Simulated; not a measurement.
# What r²SCAN and CCSD(T) cost for C4H7BN2

C4H7BN2 (SMILES Bn1nccc1C) has 14 atoms, and is taken here as neutral and with spin multiplicity 1. A run at the CCSD(T)/def2-SVP level (133 basis functions) needed 39 s, on 2 threads of an Arm Neoverse V2.

Neighbour distances include: N–N 1.39 Å, C–N 1.32 to 1.41 Å, C–C 1.38 to 1.49 Å, B–N 1.43 Å. Single points, run with an electronic-structure code. Each one ran with 2 threads of an Arm Neoverse V2.

| Method | Basis | Energy (hartree) | Correlation energy (hartree) | Wall time | Notes |
| --- | --- | --- | --- | --- | --- |
| MP2 | def2-TZVPP (315 functions) | −290.37968 | −1.15229 | 15 s | 7 frozen orbitals |
| CCSD(T) | def2-SVP (133 functions) | −289.94162 | −1.03489 | 39 s | 7 frozen orbitals |

No cost ratio is given, since the runs differ in settings.

Another geometry was used too. Neighbour distances include: N–N 1.36 Å, C–N 1.30 to 1.38 Å, C–C 1.36 to 1.48 Å, B–N 1.41 Å. Single point, computed with an electronic-structure code. Settings: def2-SVP (133 functions); no search from other starts. r²SCAN-D4 took 3.6 s on 2 threads of an Arm Neoverse V2. Result: energy −290.60154 hartree, HOMO–LUMO gap 4.13 eV.

The CCSD(T)/def2-SVP run was launched with `dft run input.yaml --threads 2 --pin off --max-ram 5220MiB --events-out events.jsonl --progress --plain --runs-dir runs`.

Times are wall-clock times, each measured once on a shared host, where other jobs can slow it. The times of the program are those of a development build of December 2026. Unless noted, its times include a search for a lower state from other starts. Results belong to these settings; their convergence is not shown here.
